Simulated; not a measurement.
# C5H5Li at 3 levels of theory: results, times and hardware

C5H5Li has 11 atoms, and is taken here as neutral and with spin multiplicity 3, which need not be its ground state. A run at the PBE0-D4/def2-TZVP level (199 basis functions) took 28 s, on 4 threads of an Arm Neoverse V2. Every run below took under a minute.

Neighbour distances: C–C 1.42 Å, Li–C 2.09 Å, C–H 1.09 Å. Single points, run with an electronic-structure code. Settings: def2-TZVP (199 functions); unrestricted; no search from other starts. Hardware for each run: 4 threads of an Arm Neoverse V2.

| Method | Energy (hartree) | Wall time | Notes |
| --- | --- | --- | --- |
| PBE-D4 | −200.72453 | 17 s | started from an earlier run |
| r²SCAN-D4 | −200.87966 | 29 s | started from an earlier run |
| PBE0-D4 | −200.75073 | 28 s |  |

No ratio to PBE-D4 is drawn for r²SCAN-D4 or PBE0-D4, because of different settings or a start from an earlier run.

The PBE0-D4 run was launched with `dft run in.yaml --threads 4 --pin off --events-out ev --progress --plain --max-ram 3916MiB`.

Times are wall-clock times, each measured once on a host shared with other jobs, which makes it rough. The times of the program are those of a development build of December 2026. The results hold for the settings shown, and need not be converged.
